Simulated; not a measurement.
What PBE and MP2 cost for C6H15Al

C6H15Al has 22 atoms, and is taken here with a charge of +1 and with spin multiplicity 2. A run at the MP2/def2-QZVPP level (862 basis functions) took 28 s, on one NVIDIA H100 GPU and 2 threads of an AMD EPYC 7R13 (Zen 3). Every run below took under five minutes.

Neighbour distances: Al–C 1.97 Å, C–C 1.53 Å, C–H 1.09 to 1.10 Å. Single points, run with an electronic-structure code. Settings: unrestricted. Hardware for each run: one NVIDIA H100 GPU and 2 threads of an AMD EPYC 7R13 (Zen 3).

Method     Basis                       Energy (hartree)  Correlation energy (hartree)  Wall time  Notes
PBE-D4     def2-TZVPP (438 functions)  −479.41999        –                             26 s
r²SCAN-D4  def2-TZVPP (438 functions)  −479.71121        –                             23 s
B3LYP-D4   def2-TZVPP (438 functions)  −479.94453        –                             40 s
PBE0-D4    def2-TZVPP (438 functions)  −479.47831        –                             36 s
ωB97M-V    def2-TZVPP (438 functions)  −479.70127        –                             69 s
B2PLYP     def2-TZVPP (438 functions)  −479.51968        –                             30 s       11 frozen orbitals
MP2        def2-TZVPP (438 functions)  −478.76014        −1.11067                      13 s       11 frozen orbitals
MP2        def2-QZVPP (862 functions)  −478.84809        −1.17981                      28 s       11 frozen orbitals

No ratio to PBE-D4/def2-TZVPP is drawn for the higher levels, because of different settings or searches for a lower state.

The MP2/def2-QZVPP run was launched with:
    dft run in.yaml --threads 2 --pin off --events-out ev --progress --plain --max-ram 32768MiB --backend cuda --devices 0, --max-vram 18GiB

Each time is the wall time of a single run on a shared host, where other jobs can slow it. Other jobs may have used the GPU too. The program was a development build of December 2026, and later builds may differ in speed. Unless noted, its times include a search for a lower state from other starts. Results belong to these settings; their convergence is not shown here.
